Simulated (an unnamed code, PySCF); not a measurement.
# How long does CCSD(T) take for C3H2ClNS?

C3H2ClNS (SMILES Clc1cncs1) has 8 atoms, and is taken here as neutral and with spin multiplicity 1. A run at the CCSD(T)/def2-SVP level (102 basis functions) needed 8.1 s in the unnamed code, on 2 threads of an Intel Xeon at 2.7 GHz.

Neighbour distances include: C–Cl 1.71 Å, C–S 1.74 Å, C–N 1.30 to 1.36 Å, C–C 1.38 Å. Single points, run with the unnamed code. Each one ran with 2 threads of an Intel Xeon at 2.7 GHz.

| Method | Basis | Energy (hartree) | Correlation energy (hartree) | Wall time | Notes |
| --- | --- | --- | --- | --- | --- |
| MP2 | def2-TZVPP (236 functions) | −1027.33358 | −1.03224 | 7.2 s | 14 frozen orbitals |
| CCSD(T) | def2-SVP (102 functions) | −1026.69286 | −0.88575 | 8.1 s | 14 frozen orbitals |

No ratio is drawn from the two times, since the runs differ in settings.

Another geometry was used too. Neighbour distances include: C–Cl 1.70 Å, C–S 1.74 Å, C–N 1.28 to 1.35 Å, C–C 1.36 Å. Single point, run with PySCF 2.14.0 (with in-house routines). Settings: def2-TZVP (210 functions); density fitting; M06-2X. Result: energy −1028.63635 hartree, HOMO–LUMO gap 8.06 eV, dipole 1.05 D.

Neighbour distances include: C–Cl 1.70 Å, C–S 1.74 Å, C–N 1.28 to 1.35 Å, C–C 1.36 Å. Single point, run with the unnamed code. Settings: def2-SVP (102 functions); no search from other starts. r²SCAN-D4 took 1.8 s on 2 threads of an Intel Xeon at 2.7 GHz. Result: energy −1028.10130 hartree.

The CCSD(T)/def2-SVP run was launched with `dft run input.yaml --threads 2 --pin off --max-ram 4350MiB --events-out events.jsonl --progress --plain --runs-dir runs`.

Each time is the wall time of a single run on a host shared with other jobs, which makes it rough. The unnamed code was a development build of December 2026, and later builds may differ in speed. Unless noted, its times include a search for a lower state from other starts. The results hold for the settings shown, and need not be converged.
